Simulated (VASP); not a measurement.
# Timings for MgGaAlO4: PBEsol and HSE06

The system is a periodic cell of composition MgGaAlO4. A run at the HSE06 level (56 atoms, 1×1×1 k mesh) needed 12 min in VASP, with 1 MPI rank on an AMD EPYC (Zen 5).

Cell: 56 atoms, space group P1, edges of 8.235 Å, angles of 90°, 9.97 Å³ per atom. Single points with forces and stress, run with VASP 6.6.1. Settings: no spin polarisation.

| Method | Basis | k mesh | Gap (eV) | Pressure (GPa) | Largest force (eV/Å) | Wall time | Hardware | Notes |
| --- | --- | --- | --- | --- | --- | --- | --- | --- |
| PBEsol | PAW (Al, Ga_d, Mg, O), 600 eV | 1×1×1 shifted | 4.97 | 0.0 | 0.064 | 48 min | 1 MPI rank, virtual AMD Turin | symmetry off |
| HSE06 | PAW (Al, Ga_d, Mg, O), 520 eV | 1×1×1 | 5.84 | −1.9 | 0.135 | 12 min | 1 MPI rank, AMD EPYC (Zen 5) | PRECFOCK = Fast |

No cost ratio is given, since the runs differ in hardware and settings. The time of HSE06 includes a first step with PBE, which took 2.2 min. A busy host probably lengthened the run of PBEsol.

Each step of the HSE06 run was launched with `mpirun -np 1 vasp_gam > vasp.out`.

Times are wall-clock times, each measured once on a shared host, where other jobs can slow it. Gaps are read on the k mesh, which can miss the band edges. The 1×1×1 mesh is coarse, and a denser one would cost more. Results belong to these settings; their convergence is not shown here.
